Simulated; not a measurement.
# The cost of calculations on C4H4F

C4H4F has 9 atoms, and is taken here with a charge of +1 and with spin multiplicity 1. A run at the CCSD(T)/def2-SVP level (90 basis functions) finished in 7.2 s, on 1 thread of an Intel Xeon Platinum 8488C (Sapphire Rapids). Every run below took under ten seconds.

Neighbour distances: C–F 1.26 Å, C–C 1.38 to 1.89 Å, C–H 1.09 to 1.10 Å. Single points, computed with an electronic-structure code. Each one ran with 1 thread of an Intel Xeon Platinum 8488C (Sapphire Rapids).
- PBE0 (def2-TZVPD, 224 functions; also forces): 8.4 s; energy −254.11389 hartree, HOMO–LUMO gap 6.28 eV
- MP2 (def2-TZVPP, 211 functions; 5 frozen orbitals): 5.4 s; energy −253.83549 hartree, correlation energy −0.84240 hartree
- CCSD(T) (def2-SVP, 90 functions; 5 frozen orbitals): 7.2 s; energy −253.43112 hartree, correlation energy −0.74018 hartree

No ratio to PBE0/def2-TZVPD is drawn for MP2/def2-TZVPP or CCSD(T)/def2-SVP, since the runs differ in settings.

Another geometry was used too. Neighbour distances: C–F 1.27 Å, C–C 1.37 to 1.82 Å, C–H 1.07 to 1.09 Å. Single point, computed with an electronic-structure code. Settings: def2-SVP (90 functions); no search from other starts. r²SCAN-D4 took 1.7 s on 1 thread of an Intel Xeon Platinum 8488C (Sapphire Rapids). Result: energy −253.96153 hartree.

The CCSD(T)/def2-SVP run was launched with `dft run input.yaml --threads 1 --pin off --max-ram 2610MiB --events-out events.jsonl --progress --plain --runs-dir runs`.

Each time is the wall time of a single run on a host shared with other jobs, which makes it rough. The times of the program are those of a development build of December 2026. Unless noted, its times include a search for a lower state from other starts. Results belong to these settings; their convergence is not shown here.
